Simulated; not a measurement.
# Timings for BeBSiH2OF: r²SCAN, CCSD(T) and more

BeBSiH2OF (SMILES O=B[SiH2][Be][F]) has 7 atoms, and is taken here as neutral and with spin multiplicity 1. A run at the CCSD(T)/def2-TZVP level (161 basis functions) finished in 38 s, on 2 threads of an Arm Neoverse V1. Every run below took under a minute.

Neighbour distances include: B–Si 1.99 Å, Be–Si 2.17 Å, B–O 1.20 Å, Be–F 1.39 Å. Single points, computed with an electronic-structure code. Each run used 2 threads of an Arm Neoverse V1.

| Method | Basis | Energy (hartree) | Correlation energy (hartree) | HOMO–LUMO gap (eV) | Dipole (D) | Wall time | Notes |
| --- | --- | --- | --- | --- | --- | --- | --- |
| PBE0 | def2-TZVPD (200 functions) | −505.21872 | – | 7.43 | 3.30 | 5.1 s | also forces |
| CCSD(T) | def2-TZVP (161 functions) | −504.75448 | −0.80581 | – | – | 38 s | 8 frozen orbitals |

No cost ratio is given, since the runs differ in settings.

Another geometry was used too. Neighbour distances include: B–Si 1.95 Å, Be–Si 2.18 Å, B–O 1.19 Å, Be–F 1.38 Å. Single point, run with an electronic-structure code. Settings: def2-SVP (79 functions); no search from other starts. r²SCAN-D4 took 1.2 s on 2 threads of an Arm Neoverse V1. Result: energy −505.08225 hartree.

The CCSD(T)/def2-TZVP run was launched with `dft run input.yaml --threads 2 --pin off --max-ram 4350MiB --events-out events.jsonl --progress --plain --runs-dir runs`.

Each time is the wall time of a single run on a shared host, where other jobs can slow it. The times of the program are those of a development build of December 2026. Unless noted, its times include a search for a lower state from other starts. Results belong to these settings; their convergence is not shown here.
